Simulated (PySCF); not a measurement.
# How long does CAM-B3LYP take for C5H4F2O2?

C5H4F2O2 (SMILES FC1=C(F)OCC=CO1) has 13 atoms, and is taken here as neutral and with spin multiplicity 1. An NMR calculation at the CAM-B3LYP/pcSseg-1 level (173 basis functions) finished in 41 s in PySCF, on 1 thread of an Arm Neoverse N1.

Neighbour distances: C–F 1.34 to 1.35 Å, C–O 1.34 to 1.43 Å, C–C 1.33 to 1.50 Å, C–H 1.08 to 1.10 Å. NMR calculations, run with PySCF 2.14.0 (with in-house routines). Settings: pcSseg-1 (173 functions); density fitting. Each one ran with 1 thread of an Arm Neoverse N1.

| Method | Mean C shielding (ppm) | Mean H shielding (ppm) | HOMO–LUMO gap (eV) | Wall time |
| --- | --- | --- | --- | --- |
| PBE | 56.3 | 26.37 | 4.00 | 46 s |
| CAM-B3LYP | 55.4 | 26.58 | 8.70 | 41 s |

On like hardware and at like settings, CAM-B3LYP took about 0.89 times as long as PBE. A ratio under one can come from fewer iterations or a quieter host.

Each time is the wall time of a single run on a host shared with other jobs, which makes it rough. Results belong to these settings; their convergence is not shown here.
